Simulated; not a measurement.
# Timings for Al32SbN31: PBE, HSE06 and more

The system is a supercell of composition Al32SbN31 with a charge of −1 per cell. A run at the HSE06 level (64 atoms, 1×1×1 shifted k mesh) needed 3.8 min, on 7 threads of an Arm Neoverse V2.

Cell: 64 atoms, edges of 8.755 Å, angles of 90°, 10.49 Å³ per atom. Single points with forces, populations and analysis of states, run with an electronic-structure code. Settings: a 1×1×1 shifted k mesh; spin-polarised; symmetry off.

| Method | Basis | Gap (eV) | Largest force (eV/Å) | Net moment (μB) | Wall time | Hardware |
| --- | --- | --- | --- | --- | --- | --- |
| PBE | PAW, 420 eV | 0.41 | 0.035 | 1.00 | 5.9 s | 1 × NVIDIA H100 + 2 threads, AMD EPYC 7R13 (Zen 3) |
| r²SCAN | PAW, 500 eV | 0.61 | 0.115 | 1.00 | 12 s | 1 × NVIDIA H100 + 2 threads, AMD EPYC 7R13 (Zen 3) |
| HSE06 | PAW, 420 eV | 0.74 | 0.120 | 1.00 | 3.8 min | 7 threads, Arm Neoverse V2 |

No ratio to PBE is drawn for r²SCAN or HSE06, since the runs differ in hardware or settings. From PBE to HSE06 the gap goes from 0.41 to 0.74 eV. At one k point in this cell, the results of HSE06 may be off.

The HSE06 run was launched with `dft run in.yaml --threads 7 --pin off --max-ram 13300MiB --runs-dir r --events-out ev --progress --plain`.

Each time is the wall time of a single run on a shared host, where other jobs can slow it. Other jobs may have used the GPU too. The program was a development build of December 2026, and later builds may differ in speed. With spin, its times can include a search for a lower state. Gaps lie between the cell's highest filled and lowest empty level on the k mesh. The 1×1×1 mesh is coarse, and a denser one would cost more. The results hold for the settings shown, and need not be converged.
